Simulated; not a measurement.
# C9H21As at 7 levels of theory: results, times and hardware

C9H21As has 31 atoms, and is taken here as neutral and with spin multiplicity 1. A run at the MP2/def2-SVP level (263 basis functions) needed 30 s, on 6 threads of an Intel Xeon at 2.5 GHz, building on an earlier run. Every run below took under a minute.

Neighbour distances: C–As 2.03 Å, C–C 1.53 Å, C–H 1.11 Å. Single points, run with an electronic-structure code. Settings: no search from other starts. Each one ran with 6 threads of an Intel Xeon at 2.5 GHz.

| Method | Basis | Energy (hartree) | Correlation energy (hartree) | HOMO–LUMO gap (eV) | Dipole (D) | Wall time | Notes |
| --- | --- | --- | --- | --- | --- | --- | --- |
| PBE-D4 | def2-TZVP (453 functions) | −2590.78142 | – | 5.14 | 1.18 | 25 s | started from an earlier run; also forces |
| revPBE-D4 | def2-TZVP (453 functions) | −2591.39755 | – | 5.21 | – | 27 s | started from an earlier run |
| r²SCAN-D4 | def2-TZVP (453 functions) | −2591.37508 | – | 5.61 | – | 29 s | started from an earlier run |
| HF | def2-TZVP (453 functions) | −2587.33934 | – | 12.23 | – | 35 s | started from an earlier run |
| B3LYP-D4 | 6-31G (150 functions) | −2591.14010 | – | 6.91 | – | 18 s |  |
| PBE0-D4 | def2-TZVP (453 functions) | −2590.91185 | – | 6.99 | – | 36 s | started from an earlier run |
| MP2 | def2-SVP (263 functions) | −2588.25154 | −1.56387 | – | – | 30 s | 18 frozen orbitals; started from an earlier run |

No ratio to PBE-D4/def2-TZVP is drawn for the higher levels, since the runs differ in settings.

The MP2/def2-SVP run was launched with `dft run in.yaml --threads 6 --pin off --events-out ev --progress --plain --max-ram 7833MiB`.

Times are wall-clock times, each measured once on a shared host, where other jobs can slow it. The times of the program are those of a development build of December 2026. The results hold for the settings shown, and need not be converged.
